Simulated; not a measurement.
# Mg3Te3 at 8 levels of theory: results, times and hardware

Mg3Te3 has 6 atoms, and is taken here with a charge of +1 and with spin multiplicity 2. A run at the CCSD(T)/def2-SVP level (132 basis functions) finished in 4.7 min, on 4 threads of an Arm Neoverse V2, building on an earlier run.

Neighbour distances: Te–Te 2.83 Å, Mg–Te 2.82 to 3.36 Å, Mg–Mg 2.89 Å. Single points, run with an electronic-structure code. Settings: unrestricted; no search from other starts. Each run used 4 threads of an Arm Neoverse V2.

| Method | Basis | Energy (hartree) | Correlation energy (hartree) | Wall time | Notes |
| --- | --- | --- | --- | --- | --- |
| LDA | def2-TZVP (246 functions) | −1400.29017 | – | 4.6 s | core potential; started from an earlier run |
| BLYP-D4 | def2-TZVP (246 functions) | −1404.14641 | – | 11 s | core potential; started from an earlier run |
| r²SCAN-D4 | def2-TZVP (246 functions) | −1404.49559 | – | 26 s | core potential; started from an earlier run |
| HF | STO-3G (108 functions) | −20232.80230 | – | 6.5 s |  |
| BHLYP-D4 | def2-TZVP (246 functions) | −1404.10403 | – | 18 s | core potential; started from an earlier run |
| PBE0-D4 | def2-TZVP (246 functions) | −1403.99397 | – | 34 s | core potential; started from an earlier run |
| MP2 | def2-TZVP (246 functions) | −1401.73580 | −1.93638 | 24 s | 15 frozen orbitals; core potential; started from an earlier run |
| CCSD(T) | def2-SVP (132 functions) | −1400.04014 | −0.48807 | 4.7 min | 15 frozen orbitals; core potential; started from an earlier run |

No ratio to LDA/def2-TZVP is drawn for the higher levels, because of different settings or a start from an earlier run. ⟨S²⟩ of the unrestricted determinant reaches 1.05, against 0.75 for a pure spin state.

The CCSD(T)/def2-SVP run was launched with `dft run in.yaml --threads 4 --pin off --events-out ev --progress --plain --max-ram 4787MiB`.

Each time is the wall time of a single run on a host shared with other jobs, which makes it rough. The times of the program are those of a development build of December 2026. Results belong to these settings; their convergence is not shown here.
